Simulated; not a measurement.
# GeSbNHCl: results and run times by method

GeSbNHCl (SMILES [Cl][Sb]1[NH+]=[Ge-]1) has 5 atoms, and is taken here as neutral and with spin multiplicity 1. A run at the CCSD(T)/def2-SVP level (95 basis functions) took 22 s, on 1 thread of an AMD EPYC 7R43 (Zen 3). Every run below took under a minute.

Neighbour distances include: Ge–Sb 2.73 Å, Sb–Cl 2.44 Å, Sb–N 2.10 Å, Ge–N 1.81 Å. Single points, computed with an electronic-structure code. Settings: core potential. Each run used 1 thread of an AMD EPYC 7R43 (Zen 3).
- PBE0 (def2-TZVPD, 202 functions; also forces): 17 s; energy −2832.43555 hartree, HOMO–LUMO gap 3.76 eV, dipole 3.35 D
- MP2 (def2-TZVPP, 185 functions; 19 frozen orbitals): 14 s; energy −2830.20517 hartree, correlation energy −0.97065 hartree
- CCSD(T) (def2-SVP, 95 functions; 19 frozen orbitals): 22 s; energy −2829.39730 hartree, correlation energy −0.66715 hartree

No ratio to PBE0/def2-TZVPD is drawn for MP2/def2-TZVPP or CCSD(T)/def2-SVP, since the runs differ in settings.

Another geometry was used too. Neighbour distances include: Ge–Sb 2.65 Å, Sb–Cl 2.39 Å, Sb–N 2.09 Å, Ge–N 1.74 Å. Single point, run with an electronic-structure code. Settings: def2-SVP (95 functions); no search from other starts; core potential. r²SCAN-D4 took 3.6 s on 1 thread of an AMD EPYC 7R43 (Zen 3). Result: energy −2832.43498 hartree, HOMO–LUMO gap 2.63 eV.

The CCSD(T)/def2-SVP run was launched with `dft run input.yaml --threads 1 --pin off --max-ram 2610MiB --events-out events.jsonl --progress --plain --runs-dir runs`.

Times are wall-clock times, each measured once on a host shared with other jobs, which makes it rough. The times of the program are those of a development build of December 2026. Unless noted, its times include a search for a lower state from other starts. The results hold for the settings shown, and need not be converged.
